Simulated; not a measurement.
Hf16AsO30 at 2 levels of theory: results, times and hardware

The system is a supercell of composition Hf16AsO30 with a charge of −1 per cell. A run at the HSE06 level (47 atoms, 1×1×1 shifted k mesh) took 21 s, on one NVIDIA H100 GPU and 4 threads of an AMD EPYC 7R13 (Zen 3). Every run below took under a minute.

Cell: 47 atoms, edges of 10.192, 10.353 and 5.271 Å, angles of 90°, 99.6° and 90°, 11.67 Å³ per atom. Single points with forces, populations and analysis of states, computed with an electronic-structure code. Settings: a 1×1×1 shifted k mesh; no spin polarisation; symmetry off. Each one ran with one NVIDIA H100 GPU and 4 threads of an AMD EPYC 7R13 (Zen 3).

Method  Basis        Gap (eV)  Largest force (eV/Å)  Wall time
r²SCAN  PAW, 500 eV  1.62      0.305                 5.0 s
HSE06   PAW, 420 eV  2.24      0.241                 21 s

No cost ratio is given, since the runs differ in settings. At one k point in this cell, the results of HSE06 may be off.

The HSE06 run was launched with:
    dft run in.yaml --threads 4 --pin off --max-ram 42750MiB --runs-dir r --events-out ev --progress --plain --backend cuda --devices 0, --max-vram 37GiB

Each time is the wall time of a single run on a shared host, where other jobs can slow it. Other jobs may have used the GPU too. The program was a development build of December 2026, and later builds may differ in speed. Gaps lie between the cell's highest filled and lowest empty level on the k mesh. The 1×1×1 mesh is coarse, and a denser one would cost more. The results hold for the settings shown, and need not be converged.
